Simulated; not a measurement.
# Timings for In13Ga3N16: r²SCAN and HSE06

The system is a periodic cell of composition In13Ga3N16. A run at the HSE06 level (192 atoms, 1×1×1 k mesh) needed 5.9 min, on one NVIDIA GB300 GPU and 8 threads of an Arm Neoverse V2.

Cell: 192 atoms, space group P1, edges of 13.850, 18.050 and 11.227 Å, angles of 90°, 14.62 Å³ per atom. Single points with forces, populations and analysis of states, computed with an electronic-structure code. Settings: a 1×1×1 k mesh; no spin polarisation. Hardware for each run: one NVIDIA GB300 GPU and 8 threads of an Arm Neoverse V2.
- r²SCAN (plane waves to 500 eV with PAW): 17 s; gap 0.33 eV, largest force 0.107 eV/Å
- HSE06 (plane waves to 420 eV with PAW): 5.9 min; gap 1.03 eV, largest force 0.136 eV/Å

No ratio is drawn from the two times, since the runs differ in settings.

The HSE06 run was launched with `dft run in.yaml --threads 8 --pin off --max-ram 118750MiB --runs-dir r --events-out ev --progress --plain --backend cuda --devices 0,`.

Times are wall-clock times, each measured once on a shared host, where other jobs can slow it. Other jobs may have used the GPU too. The program was a development build of December 2026, and later builds may differ in speed. Gaps are read on the k mesh, which can miss the band edges. The results hold for the settings shown, and need not be converged.
